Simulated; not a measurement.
# C3H8F3NSi at 3 levels of theory: results, times and hardware

C3H8F3NSi (SMILES N[SiH2]CCC(F)(F)F) has 16 atoms, and is taken here as neutral and with spin multiplicity 1. A run at the CCSD(T)/def2-SVP level (156 basis functions) finished in 64 s, on 4 threads of an Arm Neoverse V1.

Neighbour distances include: Si–N 1.74 Å, Si–C 1.90 Å, C–F 1.34 to 1.36 Å, C–C 1.50 to 1.53 Å. Single points, computed with an electronic-structure code. Each run used 4 threads of an Arm Neoverse V1.

| Method | Basis | Energy (hartree) | Correlation energy (hartree) | Wall time | Notes |
| --- | --- | --- | --- | --- | --- |
| MP2 | def2-TZVPP (371 functions) | −761.81736 | −1.58957 | 12 s | 12 frozen orbitals |
| CCSD(T) | def2-SVP (156 functions) | −760.88182 | −1.32943 | 64 s | 12 frozen orbitals |

No cost ratio is given, since the runs differ in settings.

Another geometry was used too. Neighbour distances include: Si–N 1.72 Å, Si–C 1.91 Å, C–F 1.34 to 1.35 Å, C–C 1.51 to 1.53 Å. Single point, run with an electronic-structure code. Settings: def2-SVP (156 functions); no search from other starts. r²SCAN-D4 took 2.4 s on 4 threads of an Arm Neoverse V1. Result: energy −762.25326 hartree.

The CCSD(T)/def2-SVP run was launched with `dft run input.yaml --threads 4 --pin off --max-ram 7830MiB --events-out events.jsonl --progress --plain --runs-dir runs`.

Times are wall-clock times, each measured once on a host shared with other jobs, which makes it rough. The times of the program are those of a development build of December 2026. Unless noted, its times include a search for a lower state from other starts. Results belong to these settings; their convergence is not shown here.
